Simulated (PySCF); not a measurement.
C4H6FO: results and run times by method

C4H6FO (SMILES CC(C#[O+])CF) has 12 atoms, and is taken here with a charge of +1 and with spin multiplicity 1. An NMR calculation at the PBE0/pcSseg-1 level (132 basis functions) took 19 s in PySCF, on 1 thread of an AMD EPYC 7571. Every run below took under a minute.

Neighbour distances: C–F 1.35 Å, C–O 1.12 Å, C–C 1.39 to 1.57 Å, C–H 1.09 to 1.10 Å. NMR calculation, run with PySCF 2.14.0 (with in-house routines). Settings: pcSseg-1 (132 functions); density fitting. PBE0 took 19 s on 1 thread of an AMD EPYC 7571. Result: mean C shielding 112.9 ppm, mean H shielding 27.76 ppm, HOMO–LUMO gap 7.26 eV.

Neighbour distances: C–F 1.35 Å, C–O 1.12 Å, C–C 1.39 to 1.57 Å, C–H 1.09 to 1.10 Å. TDDFT calculation with polarisability, run with PySCF 2.14.0 (with in-house routines). Settings: def2-SVPD (174 functions); density fitting. B97-2 (1 singlet) took 13 s on 1 thread of an Intel Xeon Platinum 8488C (Sapphire Rapids). Result: lowest singlet excitation 5.88 eV, HOMO–LUMO gap 7.00 eV.

Each time is the wall time of a single run on a shared host, where other jobs can slow it. The results hold for the settings shown, and need not be converged.
